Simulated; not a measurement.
# The cost of calculations on OF

OF has 2 atoms, and is taken here with a charge of +1 and with spin multiplicity 3, which need not be its ground state. A run at the CCSD(T)/def2-QZVPP level (114 basis functions) took 12 s, on 4 threads of an Arm Neoverse V2. Every run below took under five minutes.

No bond of normal length joins O and F, which come within 1.74 Å. Single points, run with an electronic-structure code.

| Method | Basis | Energy (hartree) | Correlation energy (hartree) | Wall time | Hardware | Notes |
| --- | --- | --- | --- | --- | --- | --- |
| BLYP | 6-31G (18 functions) | −174.31547 | – | 0.54 s | 1 thread, AMD EPYC 7R13 (Zen 3) | unrestricted |
| PBE | 6-31G (18 functions) | −174.15135 | – | 0.52 s | 1 thread, AMD EPYC 7R13 (Zen 3) | unrestricted |
| r²SCAN | 6-31G (18 functions) | −174.23602 | – | 1.2 s | 1 thread, AMD EPYC 7R13 (Zen 3) | unrestricted; also forces |
| HF | 6-31G (18 functions) | −173.67979 | – | 0.25 s | 1 thread, AMD EPYC 7R13 (Zen 3) | unrestricted |
| B3LYP | 6-31G (18 functions) | −174.30091 | – | 0.42 s | 1 thread, AMD EPYC 7R13 (Zen 3) | unrestricted |
| PBE0 | 6-31G (18 functions) | −174.13234 | – | 0.72 s | 1 thread, AMD EPYC 7R13 (Zen 3) | unrestricted; also forces |
| ωB97M-V | 6-31G (18 functions) | −174.26044 | – | 1.5 s | 1 thread, AMD EPYC 7R13 (Zen 3) | unrestricted; also forces |
| B2PLYP | 6-31G (18 functions) | −174.13931 | – | 1.0 s | 1 thread, AMD EPYC 7R13 (Zen 3) | 2 frozen orbitals; unrestricted |
| RPA@PBE | 6-31G (18 functions) | −173.93306 | −0.44925 | 0.85 s | 1 thread, AMD EPYC 7R13 (Zen 3) | 2 frozen orbitals; unrestricted |
| CCSD(T) | 6-31G (18 functions) | −173.83282 | −0.15303 | 1.6 s | 1 thread, AMD EPYC 7R13 (Zen 3) | 2 frozen orbitals; unrestricted; also forces |
| CCSD(T) | def2-QZVPP (114 functions) | −174.17343 | −0.39796 | 12 s | 4 threads, Arm Neoverse V2 | 2 frozen orbitals; unrestricted |
| CCSDT(Q) | 6-31G (18 functions) | −173.83674 | −0.15694 | 6.0 s | 1 thread, AMD EPYC 7R13 (Zen 3) | 2 frozen orbitals; unrestricted |
| CCSDTQ | 6-31G (18 functions) | −173.83609 | −0.15629 | 70 s | 1 × NVIDIA H100 + 2 threads, AMD EPYC 7R13 (Zen 3) | 2 frozen orbitals; unrestricted |
| full CI | 6-31G (18 functions) | −173.83606 | – | 9.0 s | 1 × NVIDIA H100 + 2 threads, AMD EPYC 7R13 (Zen 3) | 2 frozen orbitals; restricted open-shell |

No ratio to PBE/6-31G is drawn for the higher levels, because of different hardware or settings or searches for a lower state. ⟨S²⟩ of the unrestricted determinant reaches 2.85, against 2.00 for a pure spin state. CCSDTQ/6-31G lies 3.27 millihartree below CCSD(T)/6-31G. The T1 diagnostic reaches 0.078, so coupled cluster is less dependable here than usual.

The CCSD(T)/def2-QZVPP run was launched with `dft run in.yaml --threads 4 --pin off --events-out ev --progress --plain --max-ram 9574MiB`.

Each time is the wall time of a single run on a host shared with other jobs, which makes it rough. Other jobs may have used the GPU too. The program was a development build of December 2026, and later builds may differ in speed. Unless noted, its times include a search for a lower state from other starts. The results hold for the settings shown, and need not be converged.
